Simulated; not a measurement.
How long does r²SCAN take for CH6FInSn?

CH6FInSn (SMILES [CH3][InH-]([F])[SnH2+]) has 10 atoms, and is taken here as neutral and with spin multiplicity 1. A run at the r²SCAN-D4/def2-SVP level (110 basis functions) needed 1.3 s, on 2 threads of an Intel Xeon 6975P-C (Granite Rapids). Every run below took under ten seconds.

Neighbour distances include: In–Sn 3.23 Å, In–F 2.02 Å, In–C 2.20 Å, Sn–H 1.76 to 1.78 Å. Single points, computed with an electronic-structure code. Each one ran with 2 threads of an Intel Xeon 6975P-C (Granite Rapids).

Method     Basis                     Energy (hartree)  HOMO–LUMO gap (eV)  Wall time  Notes
r²SCAN-D4  def2-SVP (110 functions)  −545.94196        2.87                1.3 s      no search from other starts; core potential
HF         STO-3G (70 functions)     −11785.06373      –                   1.2 s

No ratio is drawn from the two times, since the runs differ in settings.

The r²SCAN-D4/def2-SVP run was launched with:
    dft run input.yaml --threads 2 --pin off --max-ram 4350MiB --events-out events.jsonl --progress --plain --runs-dir runs

Each time is the wall time of a single run on a host shared with other jobs, which makes it rough. The times of the program are those of a development build of December 2026. Unless noted, its times include a search for a lower state from other starts. Results belong to these settings; their convergence is not shown here.
